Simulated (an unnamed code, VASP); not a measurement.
# How long does HSE06 take for NaC64?

The system is a supercell of composition NaC64 with a charge of +1 per cell. A run at the HSE06 level (65 atoms, 1×1×1 shifted k mesh) took 4.6 s in the unnamed code, on one NVIDIA GB200 GPU and 8 threads of an Arm Neoverse V2.

Cell: 65 atoms, edges of 7.108 Å, angles of 90°, 5.52 Å³ per atom. Single point with forces, populations and analysis of states, computed with the unnamed code. Settings: plane waves to 420 eV with PAW; a 1×1×1 shifted k mesh; no spin polarisation; symmetry off. HSE06 took 4.6 s on one NVIDIA GB200 GPU and 8 threads of an Arm Neoverse V2. Result: largest force 0.265 eV/Å.

At one k point in this cell, the results of HSE06 may be off.

The cell is the same as above. Single point with forces and stress, computed with VASP 6.6.1. Settings: plane waves to 520 eV with PAW (C, Na_pv); a 1×1×1 shifted k mesh; no spin polarisation; symmetry off; PBEsol. Result: largest force 0.176 eV/Å.

The HSE06 run was launched with `dft run in.yaml --threads 8 --pin off --max-ram 118750MiB --runs-dir r --events-out ev --progress --plain --backend cuda --devices 0, --max-vram 170GiB`.

Each time is the wall time of a single run on a shared host, where other jobs can slow it. Other jobs may have used the GPU too. The unnamed code was a development build of December 2026, and later builds may differ in speed. The 1×1×1 mesh is coarse, and a denser one would cost more. The results hold for the settings shown, and need not be converged.
